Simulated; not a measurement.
# Timings for CH2CaSi: PBE0 and CCSD(T)

CH2CaSi has 5 atoms, and is taken here as neutral and with spin multiplicity 1. A run at the CCSD(T)/def2-TZVPP level (137 basis functions) needed 65 s, on 1 thread of an Intel Xeon at 2.5 GHz (Skylake/Cascade Lake). Every run below took under five minutes.

Neighbour distances include: Ca–Si 2.72 Å, Ca–C 2.47 Å, Si–C 1.81 Å, Ca–H 2.23 Å. Single points, computed with an electronic-structure code. Each run used 1 thread of an Intel Xeon at 2.5 GHz (Skylake/Cascade Lake).
- PBE0 (def2-TZVPD, 134 functions; also forces): 12 s; energy −1005.96970 hartree, HOMO–LUMO gap 1.95 eV, dipole 5.25 D
- CCSD(T) (def2-TZVPP, 137 functions; 11 frozen orbitals): 65 s; energy −1005.19622 hartree, correlation energy −0.56331 hartree

No cost ratio is given, since the runs differ in settings.

The CCSD(T)/def2-TZVPP run was launched with `dft run input.yaml --threads 1 --pin off --max-ram 2610MiB --events-out events.jsonl --progress --plain --runs-dir runs`.

Times are wall-clock times, each measured once on a shared host, where other jobs can slow it. The program was a development build of December 2026, and later builds may differ in speed. Unless noted, its times include a search for a lower state from other starts. Results belong to these settings; their convergence is not shown here.
